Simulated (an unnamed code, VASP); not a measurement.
# How long does r²SCAN take for CsCu2Br3?

The system is a crystal of composition CsCu2Br3. A relaxation of cell and atoms at the r²SCAN+rVV10 level (6 atoms, 6×6×2 k mesh) took 70 min in VASP, with 1 MPI rank on an Intel Xeon.

Starting cell: 6 atoms, space group P3m1, edges of 4.124, 4.124 and 11.835 Å, angles of 90°, 90° and 120°, 29.05 Å³ per atom. Relaxation of cell and atoms, run with VASP 6.6.1. Settings: plane waves to 660 eV with PAW (Br, Cs_sv, Cu); a 6×6×2 k mesh; no spin polarisation. r²SCAN+rVV10 took 70 min with 1 MPI rank on an Intel Xeon. Result: relaxed volume 29.67 Å³/atom, gap 0.59 eV.

The time of r²SCAN+rVV10 includes a first relaxation with PBE, which took 15 min.

Starting cell: 6 atoms, space group P3m1, edges of 4.384, 4.384 and 10.653 Å, angles of 90°, 90° and 120°, 29.55 Å³ per atom. Relaxation of cell and atoms, run with the unnamed code. Further output: fields on a grid. Settings: plane waves to 420 eV with PAW; a 6×6×2 k mesh; no spin polarisation; PBEsol. Result: relaxed volume 29.05 Å³/atom, gap 0.38 eV.

Each step of the r²SCAN+rVV10 run was launched with `mpirun -np 1 vasp_std > vasp.out`.

Times are wall-clock times, each measured once on a host shared with other jobs, which makes it rough. Gaps are read on the k mesh, which can miss the band edges. The results hold for the settings shown, and need not be converged.
